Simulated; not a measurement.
# What PBE and PBE0 cost for CrF3

CrF3 has 4 atoms, and is taken here with a charge of +1 and with spin multiplicity 5, which need not be its ground state. A run at the PBE0-D4/def2-TZVP level (138 basis functions) took 7.0 s, on 4 threads of an Arm Neoverse V1. Every run below took under ten seconds.

Neighbour distances: Cr–F 1.73 Å. Single points, computed with an electronic-structure code. Settings: def2-TZVP (138 functions); unrestricted; no search from other starts. Each one ran with 4 threads of an Arm Neoverse V1.
- PBE-D4 (started from an earlier run): 3.8 s; energy −1343.26992 hartree
- r²SCAN-D4 (started from an earlier run): 9.0 s; energy −1343.61528 hartree
- PBE0-D4: 7.0 s; energy −1343.23455 hartree

No ratio to PBE-D4 is drawn for r²SCAN-D4 or PBE0-D4, because of different settings or a start from an earlier run.

The PBE0-D4 run was launched with `dft run in.yaml --threads 4 --pin off --events-out ev --progress --plain --max-ram 3916MiB`.

Each time is the wall time of a single run on a shared host, where other jobs can slow it. The times of the program are those of a development build of December 2026. Results belong to these settings; their convergence is not shown here.
